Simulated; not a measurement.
PdP2HBrF6 at 7 levels of theory: results, times and hardware

PdP2HBrF6 has 11 atoms, and is taken here as neutral and with spin multiplicity 1. A run at the RPA@PBE/def2-SVP level (188 basis functions) finished in 13 s, on 4 threads of an Arm Neoverse N1, building on an earlier run.

Neighbour distances: Pd–Br 2.49 Å, Pd–P 2.23 Å, P–F 1.57 to 1.58 Å, Pd–H 1.56 Å. Single points, computed with an electronic-structure code. Settings: no search from other starts. Each one ran with 4 threads of an Arm Neoverse N1.

Method     Basis                      Energy (hartree)  Correlation energy (hartree)  HOMO–LUMO gap (eV)  Dipole (D)  Wall time  Notes
PBE-D4     def2-SVP (188 functions)   −3982.45387       –                             2.99                –           4.8 s      core potential; started from an earlier run
r²SCAN-D4  def2-TZVP (354 functions)  −3984.81643       –                             3.44                3.11        25 s       core potential; started from an earlier run; also forces
HF         STO-3G (94 functions)      −8696.65993       –                             11.51               –           2.1 s
PBE0-D4    def2-SVP (188 functions)   −3982.54491       –                             5.04                –           9.5 s      core potential; started from an earlier run
PBE-QIDH   def2-TZVP (354 functions)  −3983.24852       –                             –                   –           46 s       25 frozen orbitals; core potential; started from an earlier run
MP2        def2-SVP (188 functions)   −3979.31362       −2.01840                      –                   –           9.0 s      25 frozen orbitals; core potential; started from an earlier run
RPA@PBE    def2-SVP (188 functions)   −3980.01976       −2.86418                      –                   –           13 s       25 frozen orbitals; core potential; started from an earlier run

No ratio to PBE-D4/def2-SVP is drawn for the higher levels, because of different settings or a start from an earlier run.

The RPA@PBE/def2-SVP run was launched with:
    dft run in.yaml --threads 4 --pin off --events-out ev --progress --plain --max-ram 8704MiB

Each time is the wall time of a single run on a shared host, where other jobs can slow it. The times of the program are those of a development build of December 2026. Results belong to these settings; their convergence is not shown here.
